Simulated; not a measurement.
How long does r²SCAN take for C3H6N2OSi?

C3H6N2OSi (SMILES On1nccc1[SiH3]) has 13 atoms, and is taken here as neutral and with spin multiplicity 1. A run at the r²SCAN-D4/def2-SVP level (132 basis functions) needed 7.0 s, on 2 threads of an AMD EPYC (Zen 3). Every run below took under ten seconds.

Neighbour distances include: Si–C 1.87 Å, N–O 1.37 Å, N–N 1.31 Å, C–N 1.33 to 1.34 Å. Single points, run with an electronic-structure code. Hardware for each run: 2 threads of an AMD EPYC (Zen 3).

Method     Basis                     Energy (hartree)  HOMO–LUMO gap (eV)  Wall time  Notes
r²SCAN-D4  def2-SVP (132 functions)  −591.56084        5.29                7.0 s      no search from other starts
HF         STO-3G (45 functions)     −582.56288        –                   1.2 s

No ratio is drawn from the two times, since the runs differ in settings.

The r²SCAN-D4/def2-SVP run was launched with:
    dft run input.yaml --threads 2 --pin off --max-ram 5220MiB --events-out events.jsonl --progress --plain --runs-dir runs

Times are wall-clock times, each measured once on a host shared with other jobs, which makes it rough. The times of the program are those of a development build of December 2026. Unless noted, its times include a search for a lower state from other starts. The results hold for the settings shown, and need not be converged.
